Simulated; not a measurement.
# What HF and r²SCAN cost for CHBrFSi

CHBrFSi (SMILES F[SiH]=[C]Br) has 5 atoms, and is taken here as neutral and with spin multiplicity 2. A run at the r²SCAN-D4/def2-SVP level (83 basis functions) took 2.9 s, on 1 thread of an AMD EPYC 9R45 (Zen 5). Every run below took under ten seconds.

Neighbour distances: C–Br 1.89 Å, Si–F 1.60 Å, Si–C 1.78 Å, Si–H 1.46 Å. Single points, run with an electronic-structure code. Settings: unrestricted. Each one ran with 1 thread of an AMD EPYC 9R45 (Zen 5).
- r²SCAN-D4 (def2-SVP, 83 functions; no search from other starts): 2.9 s; energy −3001.48576 hartree
- HF (STO-3G, 38 functions): 0.60 s; energy −2966.14840 hartree

No ratio is drawn from the two times, since the runs differ in settings. ⟨S²⟩ of the unrestricted determinant reaches 1.47, against 0.75 for a pure spin state.

The r²SCAN-D4/def2-SVP run was launched with `dft run input.yaml --threads 1 --pin off --max-ram 2610MiB --events-out events.jsonl --progress --plain --runs-dir runs`.

Times are wall-clock times, each measured once on a host shared with other jobs, which makes it rough. The program was a development build of December 2026, and later builds may differ in speed. Unless noted, its times include a search for a lower state from other starts. The results hold for the settings shown, and need not be converged.
